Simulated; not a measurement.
# AlSiNHF2 at 2 levels of theory: results, times and hardware

AlSiNHF2 (SMILES [F][Al][NH][Si]F) has 6 atoms, and is taken here as neutral and with spin multiplicity 2. A run at the CCSD(T)/def2-SVP level (83 basis functions) needed 10 s, on 2 threads of an Arm Neoverse V1.

Neighbour distances include: Si–F 1.65 Å, Al–F 1.67 Å, Si–N 1.74 Å, Al–N 1.82 Å. Single points, computed with an electronic-structure code. Settings: unrestricted. Each run used 2 threads of an Arm Neoverse V1.

| Method | Basis | Energy (hartree) | Correlation energy (hartree) | Wall time | Notes |
| --- | --- | --- | --- | --- | --- |
| MP2 | def2-TZVPP (191 functions) | −785.90720 | −0.85813 | 8.1 s | 13 frozen orbitals |
| CCSD(T) | def2-SVP (83 functions) | −785.22270 | −0.69327 | 10 s | 13 frozen orbitals |

No cost ratio is given, since the runs differ in settings.

The CCSD(T)/def2-SVP run was launched with `dft run input.yaml --threads 2 --pin off --max-ram 4350MiB --events-out events.jsonl --progress --plain --runs-dir runs`.

Each time is the wall time of a single run on a host shared with other jobs, which makes it rough. The times of the program are those of a development build of December 2026. Unless noted, its times include a search for a lower state from other starts. The results hold for the settings shown, and need not be converged.
